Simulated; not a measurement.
# What HF and r²SCAN cost for Si4H8F

Si4H8F (SMILES F[SiH2][SiH2][SiH2][SiH2+]) has 13 atoms, and is taken here with a charge of +1 and with spin multiplicity 1. A run at the r²SCAN-D4/def2-SVP level (126 basis functions) needed 3.6 s, on 2 threads of an Arm Neoverse V2.

Neighbour distances: Si–Si 2.34 to 2.39 Å, Si–F 1.70 Å, Si–H 1.45 to 1.47 Å. Single points, run with an electronic-structure code. Hardware for each run: 2 threads of an Arm Neoverse V2.

| Method | Basis | Energy (hartree) | HOMO–LUMO gap (eV) | Wall time | Notes |
| --- | --- | --- | --- | --- | --- |
| r²SCAN-D4 | def2-SVP (126 functions) | −1261.77757 | 3.83 | 3.6 s | no search from other starts |
| HF | STO-3G (49 functions) | −1245.00048 | – | 0.26 s |  |

No cost ratio is given, since the runs differ in settings.

The r²SCAN-D4/def2-SVP run was launched with `dft run input.yaml --threads 2 --pin off --max-ram 4350MiB --events-out events.jsonl --progress --plain --runs-dir runs`.

Each time is the wall time of a single run on a shared host, where other jobs can slow it. The program was a development build of December 2026, and later builds may differ in speed. Unless noted, its times include a search for a lower state from other starts. Results belong to these settings; their convergence is not shown here.
